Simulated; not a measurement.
# Timings for B32P31H: PBEsol and HSE06

The system is a supercell of composition B32P31H. A run at the HSE06 level (64 atoms, 1×1×1 shifted k mesh) took 8.1 s, on one NVIDIA GB200 GPU and 8 threads of an Arm Neoverse V2. Every run below took under ten seconds.

Cell: 64 atoms, edges of 9.040 Å, angles of 90°, 11.54 Å³ per atom. Single point with forces, populations and analysis of states, run with an electronic-structure code. Settings: plane waves to 420 eV with PAW; a 1×1×1 shifted k mesh; no spin polarisation; symmetry off. HSE06 took 8.1 s on one NVIDIA GB200 GPU and 8 threads of an Arm Neoverse V2. Result: largest force 0.387 eV/Å.

At one k point in this cell, the results of HSE06 may be off.

Starting cell: 64 atoms, edges of 9.040 Å, angles of 90°, 11.54 Å³ per atom. Its atoms' positions may differ from those above. Relaxation of the atoms, computed with an electronic-structure code. Further output: populations. Settings: plane waves to 420 eV with PAW; a 1×1×1 shifted k mesh; no spin polarisation; symmetry off. PBEsol took 4.2 s on one NVIDIA GB200 GPU and 8 threads of an Arm Neoverse V2. Result: gap 1.47 eV.

The HSE06 run was launched with `dft run in.yaml --threads 8 --pin off --max-ram 118750MiB --runs-dir r --events-out ev --progress --plain --backend cuda --devices 0, --max-vram 170GiB`.

Times are wall-clock times, each measured once on a host shared with other jobs, which makes it rough. Other jobs may have used the GPU too. The program was a development build of December 2026, and later builds may differ in speed. Gaps lie between the cell's highest filled and lowest empty level on the k mesh. The results hold for the settings shown, and need not be converged.
